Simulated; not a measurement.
# C3H4BFN2 at 3 levels of theory: results, times and hardware

C3H4BFN2 (SMILES Bn1cnc(F)c1) has 11 atoms, and is taken here as neutral and with spin multiplicity 1. A run at the CCSD(T)/def2-SVP level (118 basis functions) needed 8.4 s, on 2 threads of an Intel Xeon 6975P-C (Granite Rapids). Every run below took under ten seconds.

Neighbour distances include: C–F 1.31 Å, C–N 1.30 to 1.40 Å, C–C 1.36 Å, B–N 1.42 Å. Single points, computed with an electronic-structure code. Hardware for each run: 2 threads of an Intel Xeon 6975P-C (Granite Rapids).
- MP2 (def2-TZVPP, 273 functions; 7 frozen orbitals): 5.7 s; energy −350.30091 hartree, correlation energy −1.20561 hartree
- CCSD(T) (def2-SVP, 118 functions; 7 frozen orbitals): 8.4 s; energy −349.72936 hartree, correlation energy −1.03976 hartree

No ratio is drawn from the two times, since the runs differ in settings.

Another geometry was used too. Neighbour distances include: C–F 1.33 Å, C–N 1.29 to 1.39 Å, C–C 1.36 Å, B–N 1.42 Å. Single point, computed with an electronic-structure code. Settings: def2-SVP (118 functions); no search from other starts. r²SCAN-D4 took 1.4 s on 2 threads of an Intel Xeon 6975P-C (Granite Rapids). Result: energy −350.47314 hartree, HOMO–LUMO gap 3.69 eV.

The CCSD(T)/def2-SVP run was launched with `dft run input.yaml --threads 2 --pin off --max-ram 5220MiB --events-out events.jsonl --progress --plain --runs-dir runs`.

Each time is the wall time of a single run on a shared host, where other jobs can slow it. The program was a development build of December 2026, and later builds may differ in speed. Unless noted, its times include a search for a lower state from other starts. Results belong to these settings; their convergence is not shown here.
